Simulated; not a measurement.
# GeSiNH2F: results and run times by method

GeSiNH2F has 6 atoms, and is taken here as neutral and with spin multiplicity 1. A run at the r²SCAN-D4/def2-SVP level (88 basis functions) needed 1.1 s, on 2 threads of an Arm Neoverse V2. Every run below took under ten seconds.

Neighbour distances include: Ge–F 1.85 Å, Ge–N 1.83 Å, Si–N 1.73 Å, Si–H 1.52 Å. Single points, computed with an electronic-structure code. Hardware for each run: 2 threads of an Arm Neoverse V2.

| Method | Basis | Energy (hartree) | Wall time | Notes |
| --- | --- | --- | --- | --- |
| r²SCAN-D4 | def2-SVP (88 functions) | −2521.74050 | 1.1 s | no search from other starts |
| HF | STO-3G (39 functions) | −2490.26933 | 0.14 s |  |

No cost ratio is given, since the runs differ in settings.

The r²SCAN-D4/def2-SVP run was launched with `dft run input.yaml --threads 2 --pin off --max-ram 4350MiB --events-out events.jsonl --progress --plain --runs-dir runs`.

Times are wall-clock times, each measured once on a shared host, where other jobs can slow it. The program was a development build of December 2026, and later builds may differ in speed. Unless noted, its times include a search for a lower state from other starts. Results belong to these settings; their convergence is not shown here.
